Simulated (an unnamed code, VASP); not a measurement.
# The cost of calculations on Ga3AlAsP3

The system is a periodic cell of composition Ga3AlAsP3. A run at the HSE06 level (64 atoms, 1×1×1 shifted k mesh) finished in 36 s in the unnamed code, on one NVIDIA H100 GPU and 4 threads of an AMD EPYC 7R13 (Zen 3).

Cell: 64 atoms, space group P1, edges of 11.000 Å, angles of 90°, 20.80 Å³ per atom. Single point with forces, populations and analysis of states, computed with the unnamed code. Settings: plane waves to 420 eV with PAW; a 1×1×1 shifted k mesh; no spin polarisation; symmetry off. HSE06 took 36 s on one NVIDIA H100 GPU and 4 threads of an AMD EPYC 7R13 (Zen 3). Result: gap 2.69 eV, largest force 0.095 eV/Å.

The cell is the same as above. Single point with forces and stress, run with VASP 6.6.1. Settings: plane waves to 520 eV with PAW (Al, As, Ga_d, P); a 1×1×1 shifted k mesh; no spin polarisation; symmetry off; PBEsol. Result: gap 1.82 eV, pressure 0.0 GPa, largest force 0.064 eV/Å.

The HSE06 run was launched with `dft run in.yaml --threads 4 --pin off --max-ram 38950MiB --runs-dir r --events-out ev --progress --plain --backend cuda --devices 0, --max-vram 37GiB`.

Each time is the wall time of a single run on a host shared with other jobs, which makes it rough. Other jobs may have used the GPU too. The times of the unnamed code are those of a development build of December 2026. Gaps are read on the k mesh, which can miss the band edges. The results hold for the settings shown, and need not be converged.
